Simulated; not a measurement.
CH3FSeZn at 5 levels of theory: results, times and hardware

CH3FSeZn has 7 atoms, and is taken here with a charge of +1 and with spin multiplicity 2. A run at the CCSD(T)/def2-SVP level (106 basis functions) finished in 4.2 min, on 1 thread of an Intel Xeon Platinum 8488C (Sapphire Rapids). Every run below took under five minutes.

Neighbour distances include: C–Se 1.95 Å, Zn–F 1.75 Å, Zn–C 1.92 Å, Se–H 1.47 Å. Single points, computed with an electronic-structure code. Settings: unrestricted. Each run used 1 thread of an Intel Xeon Platinum 8488C (Sapphire Rapids).

Method   Basis                     Energy (hartree)  Correlation energy (hartree)  Wall time  Notes
SVWN5    def2-SVP (106 functions)  −4312.41975       –                             12 s
HF       def2-SVP (106 functions)  −4315.76519       –                             8.1 s
B3LYP    6-31G* (107 functions)    −4319.86115       –                             26 s
MP2      def2-SVP (106 functions)  −4316.67669       −0.91150                      20 s       16 frozen orbitals
CCSD(T)  def2-SVP (106 functions)  −4316.69582       −0.93063                      4.2 min    16 frozen orbitals

No ratio to SVWN5/def2-SVP is drawn for B3LYP/6-31G*, MP2/def2-SVP or CCSD(T)/def2-SVP, because of different settings or searches for a lower state. MP2/def2-SVP gives 98 % of the correlation energy of CCSD(T)/def2-SVP.

The CCSD(T)/def2-SVP run was launched with:
    dft run input.yaml --threads 1 --pin off --max-ram 2610MiB --events-out events.jsonl --progress --plain --runs-dir runs

Each time is the wall time of a single run on a shared host, where other jobs can slow it. The program was a development build of December 2026, and later builds may differ in speed. Unless noted, its times include a search for a lower state from other starts. Results belong to these settings; their convergence is not shown here.
